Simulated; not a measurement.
# GaAl2P3: results and run times by method

The system is a crystal of composition GaAl2P3. A run at the r²SCAN level (12 atoms, 12×12×2 k mesh) took 2.3 min, on 4 threads of an Arm Neoverse V1.

Cell: 12 atoms, space group P6_3mc, edges of 3.886, 3.886 and 19.165 Å, angles of 90°, 90° and 120°, 20.88 Å³ per atom. Single points with forces and stress, computed with an electronic-structure code. Settings: no spin polarisation. Each one ran with 4 threads of an Arm Neoverse V1.

| Method | Basis | k mesh | Gap (eV) | Pressure (GPa) | Largest force (eV/Å) | Wall time | Notes |
| --- | --- | --- | --- | --- | --- | --- | --- |
| PBE | PAW, 420 eV | 6×6×1 | 1.52 | 0.0 | 0.005 | 2.0 s |  |
| r²SCAN | PAW, 500 eV | 12×12×2 | 1.83 | −1.7 | 0.066 | 2.3 min | also bands on a path, DOS and populations |

No cost ratio is given, since the runs differ in settings.

The r²SCAN run was launched with `dft run input.yaml --threads 4 --pin off --max-ram 8192MiB --backend cpu --events-out ev --progress --plain --runs-dir out`.

Times are wall-clock times, each measured once on a host shared with other jobs, which makes it rough. The program was a development build of December 2026, and later builds may differ in speed. Gaps are read on the k mesh, which can miss the band edges. Results belong to these settings; their convergence is not shown here.
